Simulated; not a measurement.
# How long does CCSD(T) take for C3H5BrN2Si?

C3H5BrN2Si (SMILES [SiH3]c1cn[nH]c1Br) has 12 atoms, and is taken here as neutral and with spin multiplicity 1. A run at the CCSD(T)/def2-SVP level (145 basis functions) took 2.0 min, on 2 threads of an AMD EPYC (Zen 3). Every run below took under five minutes.

Neighbour distances include: C–Br 1.87 Å, Si–C 1.87 Å, N–N 1.35 Å, C–N 1.34 to 1.36 Å. Single points, computed with an electronic-structure code. Hardware for each run: 2 threads of an AMD EPYC (Zen 3).
- MP2 (def2-TZVPP, 315 functions; 19 frozen orbitals): 47 s; energy −3088.09843 hartree, correlation energy −1.28391 hartree
- CCSD(T) (def2-SVP, 145 functions; 19 frozen orbitals): 2.0 min; energy −3087.27362 hartree, correlation energy −1.13106 hartree

No ratio is drawn from the two times, since the runs differ in settings.

Another geometry was used too. Neighbour distances include: C–Br 1.87 Å, Si–C 1.87 Å, N–N 1.33 Å, C–N 1.32 to 1.35 Å. Single point, computed with an electronic-structure code. Settings: def2-SVP (145 functions); no search from other starts. r²SCAN-D4 took 9.6 s on 2 threads of an AMD EPYC (Zen 3). Result: energy −3089.72451 hartree, HOMO–LUMO gap 5.42 eV.

The CCSD(T)/def2-SVP run was launched with `dft run input.yaml --threads 2 --pin off --max-ram 5220MiB --events-out events.jsonl --progress --plain --runs-dir runs`.

Times are wall-clock times, each measured once on a host shared with other jobs, which makes it rough. The times of the program are those of a development build of December 2026. Unless noted, its times include a search for a lower state from other starts. Results belong to these settings; their convergence is not shown here.
